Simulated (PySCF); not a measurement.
# Timings for C2H10BSi: BLYP, B3LYP and more

C2H10BSi (SMILES CC[BH2-][SiH3]) has 14 atoms, and is taken here with a charge of −1 and with spin multiplicity 1. A run at the B3LYP/def2-SVP level (110 basis functions) took 48 s in PySCF, on 1 thread of an Intel Xeon at 2.7 GHz.

Neighbour distances include: B–Si 1.97 Å, C–C 1.53 Å, B–C 1.66 Å, Si–H 1.50 Å. Single points with forces, run with PySCF 2.14.0. Each run used 1 thread of an Intel Xeon at 2.7 GHz.
- BLYP (cc-pVDZ, 110 functions): 58 s; energy −396.48230 hartree, HOMO–LUMO gap 5.92 eV
- TPSS (def2-SVP, 110 functions): 85 s; energy −396.48589 hartree, HOMO–LUMO gap 6.42 eV
- r²SCAN (6-31G**, 110 functions): 92 s; energy −396.47422 hartree, HOMO–LUMO gap 7.07 eV
- HF (def2-SVP, 110 functions): 14 s; energy −394.99739 hartree, HOMO–LUMO gap 13.69 eV
- B3LYP (def2-SVP, 110 functions): 48 s; energy −396.45587 hartree, HOMO–LUMO gap 7.47 eV
- PBE0 (def2-SVP, 110 functions): 53 s; energy −396.16203 hartree, HOMO–LUMO gap 8.03 eV

With matching settings and hardware, PBE0/def2-SVP took about 0.62 times as long as TPSS/def2-SVP. A ratio under one can come from fewer iterations or a quieter host.

The B3LYP/def2-SVP run was launched with `OMP_NUM_THREADS=1 python job.py`.

Each time is the wall time of a single run on a shared host, where other jobs can slow it. Results belong to these settings; their convergence is not shown here.
